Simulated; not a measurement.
# BeBH: results and run times by method

BeBH has 3 atoms, and is taken here with a charge of +1 and with spin multiplicity 2. A run at the CCSDT(Q)/cc-pVTZ level (74 basis functions) finished in 97 s, on 1 thread of an AMD EPYC. Every run below took under five minutes.

Neighbour distances: Be–B 2.04 Å, Be–H 1.34 Å. Single points, run with an electronic-structure code.

| Method | Basis | Energy (hartree) | Correlation energy (hartree) | Wall time | Hardware | Notes |
| --- | --- | --- | --- | --- | --- | --- |
| PBE | cc-pVTZ (74 functions) | −39.61648 | – | 8.6 s | 1 thread, AMD EPYC | unrestricted |
| revPBE | cc-pVTZ (74 functions) | −39.69401 | – | 3.2 s | 1 thread, AMD EPYC | unrestricted |
| r²SCAN | cc-pVTZ (74 functions) | −39.66934 | – | 6.0 s | 1 thread, AMD EPYC | unrestricted |
| HF | cc-pVTZ (74 functions) | −39.48339 | – | 0.70 s | 1 thread, AMD EPYC | unrestricted |
| B3LYP | cc-pVTZ (74 functions) | −39.71665 | – | 3.6 s | 1 thread, AMD EPYC | unrestricted |
| PBE0 | cc-pVTZ (74 functions) | −39.63367 | – | 4.5 s | 1 thread, AMD EPYC | unrestricted |
| ωB97M-V | cc-pVTZ (74 functions) | −39.68129 | – | 11 s | 1 thread, AMD EPYC | unrestricted |
| B2PLYP | cc-pVTZ (74 functions) | −39.66244 | – | 6.5 s | 1 thread, AMD EPYC | 2 frozen orbitals; unrestricted |
| MP2 | def2-mTZVP (33 functions) | −39.55253 | −0.07608 | 1.2 s | 1 thread, AMD EPYC | no frozen orbitals; unrestricted |
| RPA@PBE | cc-pVTZ (74 functions) | −39.67262 | −0.20024 | 14 s | 1 thread, AMD EPYC | 2 frozen orbitals; unrestricted |
| SC-NEVPT2(3,9) | def2-mTZVP (33 functions) | −39.54870 | – | 4.0 s | 1 thread, AMD EPYC | frozen core; restricted open-shell; scalar-relativistic; also forces |
| CCSD(T) | cc-pVTZ (74 functions) | −39.58313 | −0.09974 | 10 s | 1 thread, AMD EPYC | 2 frozen orbitals; unrestricted |
| CCSD(T) | def2-QZVPP (123 functions) | −39.58738 | −0.10226 | 3.0 s | 4 threads, Arm Neoverse V2 | 2 frozen orbitals; unrestricted |
| CCSDT(Q) | cc-pVTZ (74 functions) | −39.58372 | −0.10033 | 97 s | 1 thread, AMD EPYC | 2 frozen orbitals; unrestricted |
| full CI | cc-pVDZ (33 functions) | −39.56802 | – | 3.1 s | 1 thread, AMD EPYC 9B14 | 2 frozen orbitals; restricted open-shell |

No ratio to PBE/cc-pVTZ is drawn for the higher levels, because of different hardware or settings or searches for a lower state. CCSDT(Q)/cc-pVTZ lies 0.59 millihartree below CCSD(T)/cc-pVTZ. A busy host probably lengthened several of these runs.

The CCSDT(Q)/cc-pVTZ run was launched with `dft run in.yaml --threads 1 --pin off --events-out ev --progress --plain --max-ram 2393MiB`.

Times are wall-clock times, each measured once on a host shared with other jobs, which makes it rough. The program was a development build of December 2026, and later builds may differ in speed. Unless noted, its times include a search for a lower state from other starts. The results hold for the settings shown, and need not be converged.
